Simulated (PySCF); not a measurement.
# C6H12OSi2: results and run times by method

C6H12OSi2 (SMILES CC#C[SiH](O[SiH3])C1CC1) has 21 atoms, and is taken here as neutral and with spin multiplicity 1. An NMR calculation at the PBE0/pcSseg-1 level (227 basis functions) needed 52 s in PySCF, on 1 thread of an Arm Neoverse V1.

Neighbour distances include: Si–O 1.66 Å, Si–C 1.83 to 1.86 Å, C–C 1.22 to 1.51 Å, Si–H 1.49 to 1.50 Å. NMR calculations, computed with PySCF 2.14.0 (with in-house routines). Settings: pcSseg-1 (227 functions); density fitting. Each run used 1 thread of an Arm Neoverse V1.

| Method | Mean C shielding (ppm) | Mean H shielding (ppm) | HOMO–LUMO gap (eV) | Wall time | Notes |
| --- | --- | --- | --- | --- | --- |
| PBE0 | 150.7 | 28.95 | 7.58 | 52 s | also field gradients |
| WP04 | 139.6 | 29.51 | 6.81 | 54 s |  |

No cost ratio is given, since the runs differ in settings.

Times are wall-clock times, each measured once on a host shared with other jobs, which makes it rough. The results hold for the settings shown, and need not be converged.
